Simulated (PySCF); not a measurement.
# Timings for C6H9O2: HF and ωB97X

C6H9O2 (SMILES C=CC=CC(C)([O-])O) has 17 atoms, and is taken here with a charge of −1 and with spin multiplicity 1. A run at the ωB97X-D3(BJ)/ma-def2-TZVP level (334 basis functions) finished in 44 s in PySCF, on 1 thread of an Intel Xeon Platinum 8259CL (Cascade Lake). Every run below took under a minute.

Neighbour distances: C–O 1.30 to 1.50 Å, C–C 1.34 to 1.55 Å, O–H 0.97 Å, C–H 1.09 to 1.10 Å. Single points, computed with PySCF 2.14.0 (with in-house routines). Settings: ma-def2-TZVP (334 functions); density fitting. Hardware for each run: 1 thread of an Intel Xeon Platinum 8259CL (Cascade Lake).

| Method | Energy (hartree) | HOMO–LUMO gap (eV) | Wall time | Notes |
| --- | --- | --- | --- | --- |
| HF | −382.36745 | 9.58 | 16 s | continuum solvent, acetone |
| ωB97X-D3(BJ) | −384.88003 | 9.29 | 44 s | continuum solvent, N,N-dimethylformamide |

No ratio is drawn from the two times, since the runs differ in settings.

Each time is the wall time of a single run on a host shared with other jobs, which makes it rough. Results belong to these settings; their convergence is not shown here.
